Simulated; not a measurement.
# Timings for AlSiH5Cl2: PBE, CCSD(T) and more

AlSiH5Cl2 has 9 atoms, and is taken here as neutral and with spin multiplicity 1. A run at the CCSD(T)/def2-TZVPP level (238 basis functions) needed 78 s, on 4 threads of an Arm Neoverse V1. Every run below took under five minutes.

Neighbour distances: Al–Cl 2.10 Å, Al–Si 2.43 Å, Si–H 1.49 Å, H–H 0.75 Å. No bond of normal length joins AlSiH3Cl2 and H2, which come within 2.45 Å. Single points, run with an electronic-structure code. Hardware for each run: 4 threads of an Arm Neoverse V1.

| Method | Basis | Energy (hartree) | Correlation energy (hartree) | HOMO–LUMO gap (eV) | Wall time | Notes |
| --- | --- | --- | --- | --- | --- | --- |
| LDA | def2-TZVPP (238 functions) | −1450.24043 | – | – | 1.2 s |  |
| PBE-D4 | def2-TZVPP (238 functions) | −1454.81561 | – | – | 2.0 s |  |
| B97M-V | def2-TZVPP (238 functions) | −1455.11551 | – | – | 9.5 s |  |
| r²SCAN-D4 | def2-TZVPP (238 functions) | −1455.37196 | – | – | 4.4 s |  |
| HF | STO-3G (41 functions) | −1436.83159 | – | – | 0.15 s |  |
| B3LYP-D4 | def2-TZVPP (238 functions) | −1455.57818 | – | – | 2.8 s |  |
| PBE0-D4 | def2-TZVPP (238 functions) | −1454.94732 | – | 6.82 | 3.3 s |  |
| ωB97M-V | def2-TZVPP (238 functions) | −1455.38473 | – | – | 9.5 s |  |
| B2PLYP | def2-TZVPP (238 functions) | −1454.98173 | – | – | 5.5 s | 20 frozen orbitals |
| MP2 | def2-QZVPP (430 functions) | −1453.62727 | −0.66316 | – | 16 s | 20 frozen orbitals |
| RPA@PBE | def2-TZVPP (238 functions) | −1453.95248 | −1.08571 | – | 4.2 s | 20 frozen orbitals |
| CCSD(T) | def2-TZVPP (238 functions) | −1453.62215 | −0.69987 | – | 78 s | 20 frozen orbitals |

At the same numerical settings on the same kind of machine, B2PLYP/def2-TZVPP took about 2.7 times as long as PBE-D4/def2-TZVPP, RPA@PBE/def2-TZVPP about 2.1 times and CCSD(T)/def2-TZVPP about 38 times. No ratio to PBE-D4/def2-TZVPP is drawn for MP2/def2-QZVPP, since the runs differ in settings.

The CCSD(T)/def2-TZVPP run was launched with `dft run in.yaml --threads 4 --pin off --events-out ev --progress --plain --max-ram 9574MiB`.

Times are wall-clock times, each measured once on a host shared with other jobs, which makes it rough. The program was a development build of December 2026, and later builds may differ in speed. Unless noted, its times include a search for a lower state from other starts. The results hold for the settings shown, and need not be converged.
